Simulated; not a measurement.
# SnSiF2: results and run times by method

SnSiF2 (SMILES [F][Sn]([F])=[Si]) has 4 atoms, and is taken here as neutral and with spin multiplicity 1. A run at the r²SCAN-D4/def2-SVP level (72 basis functions) finished in 1.0 s, on 1 thread of an AMD EPYC 9R45 (Zen 5).

Neighbour distances: Sn–Si 2.69 Å, Sn–F 2.14 Å. Single points, run with an electronic-structure code. Each one ran with 1 thread of an AMD EPYC 9R45 (Zen 5).
- r²SCAN-D4 (def2-SVP, 72 functions; no search from other starts; core potential): 1.0 s; energy −703.11913 hartree, HOMO–LUMO gap 0.16 eV
- HF (STO-3G, 46 functions): 0.68 s; energy −6444.75409 hartree

No ratio is drawn from the two times, since the runs differ in settings.

The r²SCAN-D4/def2-SVP run was launched with `dft run input.yaml --threads 1 --pin off --max-ram 2610MiB --events-out events.jsonl --progress --plain --runs-dir runs`.

Times are wall-clock times, each measured once on a host shared with other jobs, which makes it rough. The program was a development build of December 2026, and later builds may differ in speed. Unless noted, its times include a search for a lower state from other starts. Results belong to these settings; their convergence is not shown here.
